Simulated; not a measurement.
# Timings for CHAlLiSi: PBE, CCSD(T) and more

CHAlLiSi has 5 atoms, and is taken here as neutral and with spin multiplicity 2. A run at the CCSD(T)/def2-TZVPP level (148 basis functions) needed 47 s, on 2 threads of an Arm Neoverse V1. Every run below took under a minute.

Neighbour distances include: Si–C 1.72 Å, Al–C 1.89 Å, Li–Si 2.56 Å, Li–C 1.93 Å. Single points, run with an electronic-structure code. Settings: def2-TZVPP (148 functions); unrestricted. Each run used 2 threads of an Arm Neoverse V1.
- PBE-D4: 3.1 s; energy −577.73211 hartree
- r²SCAN-D4: 11 s; energy −577.99746 hartree
- B3LYP-D4: 4.0 s; energy −578.13780 hartree
- PBE0-D4: 4.9 s; energy −577.77749 hartree
- ωB97M-V: 18 s; energy −578.01745 hartree
- CCSD(T) (11 frozen orbitals): 47 s; energy −577.08821 hartree, correlation energy −0.41774 hartree

No ratio to PBE-D4 is drawn for the higher levels, because of different settings or searches for a lower state.

The CCSD(T) run was launched with `dft run in.yaml --threads 2 --pin off --events-out ev --progress --plain --max-ram 4352MiB`.

Times are wall-clock times, each measured once on a shared host, where other jobs can slow it. The program was a development build of December 2026, and later builds may differ in speed. Unless noted, its times include a search for a lower state from other starts. The results hold for the settings shown, and need not be converged.
